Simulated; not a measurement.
# Timings for NbOs2Al: PBE and r²SCAN

The system is a crystal of composition NbOs2Al. A relaxation of cell and atoms at the r²SCAN level (4 atoms, 14×14×14 k mesh) needed 86 s, on 1 thread of an Arm Neoverse V2. Every run below took under five minutes.

Starting cell: 4 atoms, space group Fm-3m, edges of 4.393 Å, angles of 60°, 14.99 Å³ per atom. Relaxations of cell and atoms, run with an electronic-structure code. Settings: a 14×14×14 k mesh; no spin polarisation.
- PBE (plane waves to 420 eV with PAW): 18 s on 1 thread of an Intel Xeon 6975P-C (Granite Rapids); relaxed volume 15.07 Å³/atom, no gap
- r²SCAN (plane waves to 500 eV with PAW): 86 s on 1 thread of an Arm Neoverse V2; relaxed volume 14.85 Å³/atom, no gap

No cost ratio is given, since the runs differ in hardware and settings.

The r²SCAN run was launched with `dft run input.yaml --threads 1 --pin off --max-ram 2560MiB --backend cpu --events-out ev --progress --plain --runs-dir out`.

Times are wall-clock times, each measured once on a host shared with other jobs, which makes it rough. The times of the program are those of a development build of December 2026. The results hold for the settings shown, and need not be converged.
